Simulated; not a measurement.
# Timings for C2H2FNO: wPBEh and B2GP-PLYP

C2H2FNO has 7 atoms, and is taken here with a charge of +1 and with spin multiplicity 2. A run at the B2GP-PLYP/cc-pVDZ level (80 basis functions) finished in 9.0 s, on 2 threads of an Arm Neoverse V1.

Neighbour distances include: C–F 1.34 Å, C–O 1.34 Å, C–N 1.23 Å, C–C 1.31 Å. Single point with forces, computed with an electronic-structure code. Settings: cc-pVDZ (80 functions); unrestricted. B2GP-PLYP (5 frozen orbitals) took 9.0 s on 2 threads of an Arm Neoverse V1. Result: energy −306.50343 hartree.

Another geometry was used too. Neighbour distances include: C–F 1.32 Å, C–O 1.29 Å, C–N 1.45 Å, C–C 1.21 Å. The geometry need not be a minimum. Single point with forces, run with an electronic-structure code. Settings: def2-TZVPD (209 functions); unrestricted. wPBEh took 21 s on 2 threads of an Arm Neoverse V1. Result: energy −306.49620 hartree.

The B2GP-PLYP/cc-pVDZ run was launched with `dft run in.yaml --threads 2 --pin off --events-out ev --progress --plain --max-ram 4352MiB`.

Times are wall-clock times, each measured once on a shared host, where other jobs can slow it. The program was a development build of December 2026, and later builds may differ in speed. Unless noted, its times include a search for a lower state from other starts. Results belong to these settings; their convergence is not shown here.
